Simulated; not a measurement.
# The cost of calculations on Ti4Si8

The system is a slab of composition Ti4Si8. A relaxation of the atoms at the r²SCAN level (12 atoms, 10×10×1 k mesh) needed 19 min, on 1 thread of an AMD EPYC 7R43 (Zen 3).

Starting cell: 12 atoms, edges of 4.781, 4.781 and 20.425 Å, angles of 90°, 90° and 119.6°. Relaxation of the atoms, run with an electronic-structure code. Further output: fields on a grid. Settings: plane waves to 420 eV with PAW (an earlier set); a 10×10×1 k mesh; no spin polarisation. PBE took 4.3 min on 4 threads of an Arm Neoverse V2. Result: no gap.

Another structure of this composition, at the start: 12 atoms, edges of 3.528, 3.565 and 26.530 Å, angles of 90°. Relaxation of the atoms, run with an electronic-structure code. Further output: fields on a grid. Settings: plane waves to 500 eV with PAW; a 10×10×1 k mesh; no spin polarisation. r²SCAN took 19 min on 1 thread of an AMD EPYC 7R43 (Zen 3). Result: no gap.

The r²SCAN run was launched with `dft run input.yaml --threads 1 --pin off --max-ram 2560MiB --backend cpu --events-out ev --progress --plain --runs-dir out`.

Each time is the wall time of a single run on a host shared with other jobs, which makes it rough. The times of the program are those of a development build of December 2026. Results belong to these settings; their convergence is not shown here.
